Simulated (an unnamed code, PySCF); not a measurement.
# C5H7NO2: results and run times by method

C5H7NO2 (SMILES COC1CC(C#N)O1) has 15 atoms, and is taken here as neutral and with spin multiplicity 1. A run at the CCSD(T)/def2-SVP level (147 basis functions) needed 1.7 min in the unnamed code, on 2 threads of an Arm Neoverse V1.

Neighbour distances: C–O 1.37 to 1.45 Å, C–N 1.16 Å, C–C 1.47 to 1.55 Å, C–H 1.10 to 1.11 Å. Single points, computed with the unnamed code. Hardware for each run: 2 threads of an Arm Neoverse V1.
- MP2 (def2-TZVPP, 346 functions; 8 frozen orbitals): 23 s; energy −399.15469 hartree, correlation energy −1.46752 hartree
- CCSD(T) (def2-SVP, 147 functions; 8 frozen orbitals): 1.7 min; energy −398.50567 hartree, correlation energy −1.28089 hartree

No ratio is drawn from the two times, since the runs differ in settings.

Another geometry was used too. Neighbour distances: C–O 1.37 to 1.42 Å, C–N 1.16 Å, C–C 1.47 to 1.54 Å, C–H 1.10 to 1.11 Å. NMR calculation, run with PySCF 2.14.0 (with in-house routines). Settings: pcSseg-1 (171 functions); density fitting; continuum solvent, chloroform. PBE0 result: mean C shielding 107.0 ppm, mean H shielding 27.53 ppm, HOMO–LUMO gap 7.59 eV.

Another geometry was used too. Neighbour distances: C–O 1.38 to 1.43 Å, C–N 1.14 Å, C–C 1.45 to 1.54 Å, C–H 1.09 to 1.10 Å. Single point, computed with the unnamed code. Settings: def2-SVP (147 functions); no search from other starts. r²SCAN-D4 took 4.8 s on 2 threads of an Arm Neoverse V1. Result: energy −399.35154 hartree, HOMO–LUMO gap 6.19 eV.

The CCSD(T)/def2-SVP run was launched with `dft run input.yaml --threads 2 --pin off --max-ram 5220MiB --events-out events.jsonl --progress --plain --runs-dir runs`.

Each time is the wall time of a single run on a host shared with other jobs, which makes it rough. The unnamed code was a development build of December 2026, and later builds may differ in speed. Unless noted, its times include a search for a lower state from other starts. Results belong to these settings; their convergence is not shown here.
